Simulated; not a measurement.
The cost of calculations on CH8GaNSi

CH8GaNSi has 12 atoms, and is taken here with a charge of +1 and with spin multiplicity 2. A run at the CCSD(T)/def2-TZVPP level (264 basis functions) took 35 s, on one NVIDIA H100 GPU and 2 threads of an AMD EPYC 7R13 (Zen 3).

Neighbour distances include: Ga–Si 2.41 Å, Si–N 1.72 Å, C–N 1.45 Å, Ga–H 1.57 to 1.58 Å. Single points, computed with an electronic-structure code. Settings: unrestricted.

Method     Basis                       Energy (hartree)  Correlation energy (hartree)  Wall time  Hardware                                            Notes
PBE-D4     def2-TZVPP (264 functions)  −2311.18006       –                             10 s       2 threads, AMD EPYC 7R13 (Zen 3)
r²SCAN-D4  def2-TZVPP (264 functions)  −2311.65053       –                             19 s       2 threads, AMD EPYC 7R13 (Zen 3)
B3LYP-D4   def2-TZVPP (264 functions)  −2311.83486       –                             23 s       2 threads, AMD EPYC 7R13 (Zen 3)
PBE0-D4    def2-TZVPP (264 functions)  −2311.25392       –                             15 s       2 threads, AMD EPYC 7R13 (Zen 3)
ωB97M-V    def2-TZVPP (264 functions)  −2311.54511       –                             71 s       2 threads, AMD EPYC 7R13 (Zen 3)
B2PLYP     def2-TZVPP (264 functions)  −2311.15887       –                             31 s       2 threads, AMD EPYC 7R13 (Zen 3)                    16 frozen orbitals
MP2        def2-QZVPP (513 functions)  −2309.94544       −0.97303                      11 s       1 × NVIDIA H100 + 2 threads, AMD EPYC 7R13 (Zen 3)  16 frozen orbitals
CCSD(T)    def2-TZVPP (264 functions)  −2309.69616       −0.77855                      35 s       1 × NVIDIA H100 + 2 threads, AMD EPYC 7R13 (Zen 3)  16 frozen orbitals

No ratio to PBE-D4/def2-TZVPP is drawn for the higher levels, because of different hardware or settings or searches for a lower state.

The CCSD(T)/def2-TZVPP run was launched with:
    dft run in.yaml --threads 2 --pin off --events-out ev --progress --plain --max-ram 32768MiB --backend cuda --devices 0, --max-vram 18GiB

Times are wall-clock times, each measured once on a host shared with other jobs, which makes it rough. Other jobs may have used the GPU too. The program was a development build of December 2026, and later builds may differ in speed. Unless noted, its times include a search for a lower state from other starts. The results hold for the settings shown, and need not be converged.
